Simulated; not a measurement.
# InF3: results and run times by method

The system is a crystal of composition InF3. A relaxation of cell and atoms at the r²SCAN level (8 atoms, 4×4×4 k mesh) finished in 37 s, on 1 thread of a virtual AMD Turin (Zen 5). Every run below took under a minute.

Starting cell: 8 atoms, space group Pm-3n, edges of 5.197 Å, angles of 90°, 17.54 Å³ per atom. Relaxations of cell and atoms, run with an electronic-structure code. Settings: a 4×4×4 k mesh; no spin polarisation.
- PBE (plane waves to 420 eV with PAW): 28 s on 1 thread of an Arm Neoverse V1; relaxed volume 10.47 Å³/atom, no gap
- r²SCAN (plane waves to 500 eV with PAW): 37 s on 1 thread of a virtual AMD Turin (Zen 5); relaxed volume 9.89 Å³/atom, gap 0.63 eV

No ratio is drawn from the two times, since the runs differ in hardware and settings.

The r²SCAN run was launched with `dft run input.yaml --threads 1 --pin off --max-ram 3072MiB --backend cpu --events-out ev --progress --plain --runs-dir out`.

Each time is the wall time of a single run on a shared host, where other jobs can slow it. The program was a development build of December 2026, and later builds may differ in speed. Gaps are read on the k mesh, which can miss the band edges. Results belong to these settings; their convergence is not shown here.
